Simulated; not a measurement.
# Al2BSb3: results and run times by method

The system is a crystal of composition Al2BSb3. A run at the r²SCAN level (6 atoms, 8×8×8 k mesh) needed 25 s, on 4 threads of an Intel Xeon at 2.5 GHz (Skylake/Cascade Lake). Every run below took under five minutes.

Cell: 6 atoms, space group I-4m2, edges of 9.470 Å, angles of 154.9°, 154.9° and 35.9°, 25.53 Å³ per atom. Single points with forces, stress and bands on a path, run with an electronic-structure code. Settings: an 8×8×8 k mesh; no spin polarisation. Each one ran with 4 threads of an Intel Xeon at 2.5 GHz (Skylake/Cascade Lake).
- PBE (plane waves to 420 eV with PAW): 17 s; gap 0.15 eV, pressure 1.1 GPa, largest force 0.123 eV/Å
- r²SCAN (plane waves to 500 eV with PAW): 25 s; gap 0.32 eV, pressure 0.0 GPa, largest force 0.003 eV/Å

No cost ratio is given, since the runs differ in settings.

Starting cell: 6 atoms, space group I-4m2, edges of 9.537 Å, angles of 154.9°, 154.9° and 35.8°, 26.00 Å³ per atom. Relaxation of cell and atoms, computed with an electronic-structure code. Settings: plane waves to 500 eV with PAW; an 8×8×8 k mesh; no spin polarisation. r²SCAN took 1.7 min on 4 threads of an Intel Xeon at 2.5 GHz (Skylake/Cascade Lake). Result: relaxed volume 25.53 Å³/atom, gap 0.32 eV.

The r²SCAN (single point) run was launched with `dft run input.yaml --threads 4 --pin off --max-ram 6451MiB --backend cpu --events-out ev --progress --plain --runs-dir out`.

Each time is the wall time of a single run on a shared host, where other jobs can slow it. The times of the program are those of a development build of December 2026. Gaps are read on the k mesh, which can miss the band edges. Results belong to these settings; their convergence is not shown here.
